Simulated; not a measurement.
# How long does HSE06 take for C52P?

The system is a supercell of composition C52P with a charge of −1 per cell. A run at the HSE06 level (53 atoms, 1×1×1 shifted k mesh) took 8.1 s, on 8 threads of an Intel Xeon 6975P-C (Granite Rapids), building on an earlier run. Every run below took under ten seconds.

Cell: 53 atoms, edges of 7.577 Å, angles of 60°, 5.80 Å³ per atom. Single points with forces, run with an electronic-structure code. Settings: no spin polarisation. Hardware for each run: 8 threads of an Intel Xeon 6975P-C (Granite Rapids).

| Method | Basis | k mesh | Gap (eV) | Largest force (eV/Å) | Wall time | Notes |
| --- | --- | --- | --- | --- | --- | --- |
| PBE | PAW (an earlier set), 420 eV | 2×2×2 shifted | 3.13 | 0.008 | 1.9 s | started from an earlier run; also populations and analysis of states |
| r²SCAN | PAW (an earlier set), 500 eV | 2×2×2 shifted | 3.41 | 0.140 | 3.8 s |  |
| HSE06 | PAW (an earlier set), 420 eV | 1×1×1 shifted | – | 0.484 | 8.1 s | started from an earlier run; also populations and analysis of states |

No ratio to PBE is drawn for r²SCAN or HSE06, since the runs differ in settings. At one k point in this cell, the results of HSE06 may be off.

The HSE06 run was launched with `dft run input.yaml --threads 8 --pin off --max-ram 18841MiB --backend cpu --events-out ev --progress --plain --runs-dir out`.

Times are wall-clock times, each measured once on a shared host, where other jobs can slow it. The times of the program are those of a development build of December 2026. Gaps lie between the cell's highest filled and lowest empty level on the k mesh. The 1×1×1 mesh is coarse, and a denser one would cost more. Results belong to these settings; their convergence is not shown here.
